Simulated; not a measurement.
# C4H4FNS2: results and run times by method

C4H4FNS2 (SMILES FCc1ncc(S)s1) has 12 atoms, and is taken here as neutral and with spin multiplicity 1. A run at the CCSD(T)/def2-SVP level (140 basis functions) finished in 7.8 s, on 4 threads of an AMD EPYC 9R45 (Zen 5). Every run below took under ten seconds.

Neighbour distances include: C–S 1.73 to 1.75 Å, C–F 1.37 Å, C–N 1.30 to 1.36 Å, C–C 1.37 to 1.50 Å. Single points, computed with an electronic-structure code. Hardware for each run: 4 threads of an AMD EPYC 9R45 (Zen 5).

| Method | Basis | Energy (hartree) | Correlation energy (hartree) | Wall time | Notes |
| --- | --- | --- | --- | --- | --- |
| MP2 | def2-TZVPP (326 functions) | −1104.29776 | −1.43006 | 3.6 s | 16 frozen orbitals |
| CCSD(T) | def2-SVP (140 functions) | −1103.44913 | −1.22188 | 7.8 s | 16 frozen orbitals |

No cost ratio is given, since the runs differ in settings.

Another geometry was used too. Neighbour distances include: C–S 1.74 to 1.76 Å, C–F 1.37 Å, C–N 1.28 to 1.35 Å, C–C 1.37 to 1.49 Å. Single point, run with an electronic-structure code. Settings: def2-SVP (140 functions); no search from other starts. r²SCAN-D4 took 0.64 s on 4 threads of an AMD EPYC 9R45 (Zen 5). Result: energy −1105.09753 hartree.

The CCSD(T)/def2-SVP run was launched with `dft run input.yaml --threads 4 --pin off --max-ram 7830MiB --events-out events.jsonl --progress --plain --runs-dir runs`.

Each time is the wall time of a single run on a shared host, where other jobs can slow it. The program was a development build of December 2026, and later builds may differ in speed. Unless noted, its times include a search for a lower state from other starts. Results belong to these settings; their convergence is not shown here.
